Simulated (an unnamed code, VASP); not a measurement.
# Na2HfO3 at 2 levels of theory: results, times and hardware

The system is a crystal of composition Na2HfO3. A relaxation of cell and atoms at the r²SCAN+rVV10 level (6 atoms, 8×8×8 k mesh) needed 5.5 min in the unnamed code, on 2 threads of an Arm Neoverse V1.

Starting cell: 6 atoms, space group Imm2, edges of 6.166 Å, angles of 147°, 60.7° and 130.6°, 16.01 Å³ per atom. Relaxation of cell and atoms, run with the unnamed code. Settings: plane waves to 500 eV with PAW; an 8×8×8 k mesh; no spin polarisation. r²SCAN+rVV10 took 5.5 min on 2 threads of an Arm Neoverse V1. Result: relaxed volume 15.74 Å³/atom, gap 3.79 eV.

The cell is the same as at the start above. Single point with forces and stress, computed with VASP 6.6.1. Settings: plane waves to 600 eV with PAW (Hf_pv, Na_pv, O); an 8×8×8 k mesh; no spin polarisation; PBEsol. Result: gap 3.19 eV, pressure −0.4 GPa, largest force 0.098 eV/Å.

The r²SCAN+rVV10 run was launched with `dft run input.yaml --threads 2 --pin off --max-ram 2211MiB --backend cpu --events-out ev --progress --plain --runs-dir out`.

Times are wall-clock times, each measured once on a shared host, where other jobs can slow it. The times of the unnamed code are those of a development build of December 2026. Gaps are read on the k mesh, which can miss the band edges. Results belong to these settings; their convergence is not shown here.
